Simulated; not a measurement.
Cu32O15 at 2 levels of theory: results, times and hardware

The system is a supercell of composition Cu32O15. A run at the HSE06 level (47 atoms, 1×1×1 shifted k mesh) finished in 15 s, on one NVIDIA GB200 GPU and 8 threads of an Arm Neoverse V2.

Cell: 47 atoms, edges of 8.445 Å, angles of 90°, 12.81 Å³ per atom. Single point with forces, populations and analysis of states, run with an electronic-structure code. Settings: plane waves to 420 eV with PAW; a 1×1×1 shifted k mesh; no spin polarisation; symmetry off. HSE06 took 15 s on one NVIDIA GB200 GPU and 8 threads of an Arm Neoverse V2. Result: gap 2.61 eV, largest force 0.144 eV/Å.

At one k point in this cell, the results of HSE06 may be off.

Starting cell: 47 atoms, edges of 8.445 Å, angles of 90°, 12.81 Å³ per atom. Its atoms' positions may differ from those above. Relaxation of the atoms, computed with an electronic-structure code. Further output: populations. Settings: plane waves to 420 eV with PAW; a 1×1×1 shifted k mesh; no spin polarisation; symmetry off. PBEsol took 4.6 s on one NVIDIA GB200 GPU and 8 threads of an Arm Neoverse V2. Result: gap 1.16 eV.

The HSE06 run was launched with:
    dft run in.yaml --threads 8 --pin off --max-ram 118750MiB --runs-dir r --events-out ev --progress --plain --backend cuda --devices 0, --max-vram 170GiB

Each time is the wall time of a single run on a host shared with other jobs, which makes it rough. Other jobs may have used the GPU too. The program was a development build of December 2026, and later builds may differ in speed. Gaps lie between the cell's highest filled and lowest empty level on the k mesh. The 1×1×1 mesh is coarse, and a denser one would cost more. Results belong to these settings; their convergence is not shown here.
